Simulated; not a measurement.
# Timings for C10H22FeO4: PBE, HSE06 and more

C10H22FeO4 has 37 atoms, and is taken here with a charge of +1 and with spin multiplicity 6, which need not be its ground state. A run at the HSE06-D4/def2-TZVP level (611 basis functions) took 16 s, on one NVIDIA H100 GPU and 2 threads of an AMD EPYC 7R13 (Zen 3), building on an earlier run. Every run below took under a minute.

Neighbour distances: Fe–O 1.85 to 2.16 Å, C–O 1.40 to 1.43 Å, C–C 1.53 to 1.54 Å, C–H 1.10 to 1.11 Å. Single points, run with an electronic-structure code. Settings: def2-TZVP (611 functions); unrestricted; no search from other starts; density fitting. Each one ran with one NVIDIA H100 GPU and 2 threads of an AMD EPYC 7R13 (Zen 3).

| Method | Energy (hartree) | Wall time | Notes |
| --- | --- | --- | --- |
| BLYP-D4 | −1958.86823 | 15 s | started from an earlier run |
| PBE-D4 | −1957.94233 | 17 s | started from an earlier run |
| r²SCAN-D4 | −1958.62366 | 18 s | started from an earlier run |
| HSE06-D4 | −1957.95307 | 16 s | started from an earlier run |
| LC-ωPBE | −1958.37079 | 18 s | started from an earlier run |
| PBE0-D4 | −1957.99855 | 23 s |  |

No ratio to PBE-D4 is drawn for the higher levels, because of different settings or a start from an earlier run.

The HSE06-D4 run was launched with `dft run in.yaml --threads 2 --pin off --events-out ev --progress --plain --max-ram 32768MiB --backend cuda --devices 0, --max-vram 18GiB`.

Each time is the wall time of a single run on a shared host, where other jobs can slow it. Other jobs may have used the GPU too. The program was a development build of December 2026, and later builds may differ in speed. Results belong to these settings; their convergence is not shown here.
